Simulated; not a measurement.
# The cost of calculations on GaC30

The system is a supercell of composition GaC30 with a charge of −2 per cell. A run at the r²SCAN level (31 atoms, 1×1×1 shifted k mesh) took 4.0 s, on 8 threads of an Intel Xeon 6975P-C (Granite Rapids). Every run below took under ten seconds.

Cell: 31 atoms, edges of 6.186 Å, angles of 109.5°, 5.88 Å³ per atom. Single points with forces, computed with an electronic-structure code. Settings: a 1×1×1 shifted k mesh; spin-polarised; total moment held. Each one ran with 8 threads of an Intel Xeon 6975P-C (Granite Rapids).

| Method | Basis | Gap (eV) | Largest force (eV/Å) | Net moment (μB) | Wall time |
| --- | --- | --- | --- | --- | --- |
| LDA | PAW (an earlier set), 420 eV | none | 0.153 | 1.00 | 1.6 s |
| PBE | PAW (an earlier set), 550 eV | none | 0.079 | 1.00 | 1.7 s |
| r²SCAN | PAW (an earlier set), 500 eV | none | 0.195 | 1.00 | 4.0 s |

No ratio to PBE is drawn for r²SCAN, since the runs differ in settings.

The r²SCAN run was launched with `dft run input.yaml --threads 8 --pin off --max-ram 18841MiB --backend cpu --events-out ev --progress --plain --runs-dir out`.

Times are wall-clock times, each measured once on a shared host, where other jobs can slow it. The times of the program are those of a development build of December 2026. With spin, its times can include a search for a lower state. The 1×1×1 mesh is coarse, and a denser one would cost more. The results hold for the settings shown, and need not be converged.
